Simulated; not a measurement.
What PBE and CCSD(T) cost for SiNH7S

SiNH7S has 10 atoms, and is taken here as neutral and with spin multiplicity 1. A run at the CCSD(T)/def2-TZVPP level (213 basis functions) needed 39 s, on 4 threads of an Arm Neoverse V1. Every run below took under a minute.

Neighbour distances: Si–N 1.73 Å, S–H 1.34 to 1.35 Å, Si–H 1.48 to 1.49 Å, N–H 1.01 Å. No bond of normal length joins SiNH5 and H2S, which come within 2.21 Å. The geometry need not be a minimum. Single points, computed with an electronic-structure code. Each one ran with 4 threads of an Arm Neoverse V1.

Method     Basis                       Energy (hartree)  Correlation energy (hartree)  HOMO–LUMO gap (eV)  Wall time  Notes
LDA        def2-TZVPP (213 functions)  −743.65697        –                             –                   0.80 s
PBE-D4     def2-TZVPP (213 functions)  −746.30960        –                             –                   1.2 s
B97M-V     def2-TZVPP (213 functions)  −746.52292        –                             –                   5.5 s
r²SCAN-D4  def2-TZVPP (213 functions)  −746.61987        –                             –                   2.5 s
HF         STO-3G (30 functions)       −736.55995        –                             –                   0.10 s
B3LYP-D4   def2-TZVPP (213 functions)  −746.76945        –                             –                   1.6 s
PBE0-D4    def2-TZVPP (213 functions)  −746.38042        –                             7.03                1.6 s
ωB97M-V    def2-TZVPP (213 functions)  −746.62243        –                             –                   5.5 s
B2PLYP     def2-TZVPP (213 functions)  −746.41150        –                             –                   3.0 s      11 frozen orbitals
MP2        def2-QZVPP (407 functions)  −745.67196        −0.59054                      –                   12 s       11 frozen orbitals
RPA@PBE    def2-TZVPP (213 functions)  −745.99230        −0.97595                      –                   2.8 s      11 frozen orbitals
CCSD(T)    def2-TZVPP (213 functions)  −745.68125        −0.62378                      –                   39 s       11 frozen orbitals

With matching settings and hardware, B2PLYP/def2-TZVPP took about 2.5 times as long as PBE-D4/def2-TZVPP, RPA@PBE/def2-TZVPP about 2.3 times and CCSD(T)/def2-TZVPP about 32 times. No ratio to PBE-D4/def2-TZVPP is drawn for MP2/def2-QZVPP, since the runs differ in settings.

The CCSD(T)/def2-TZVPP run was launched with:
    dft run in.yaml --threads 4 --pin off --events-out ev --progress --plain --max-ram 9574MiB

Times are wall-clock times, each measured once on a shared host, where other jobs can slow it. The program was a development build of December 2026, and later builds may differ in speed. Unless noted, its times include a search for a lower state from other starts. The results hold for the settings shown, and need not be converged.
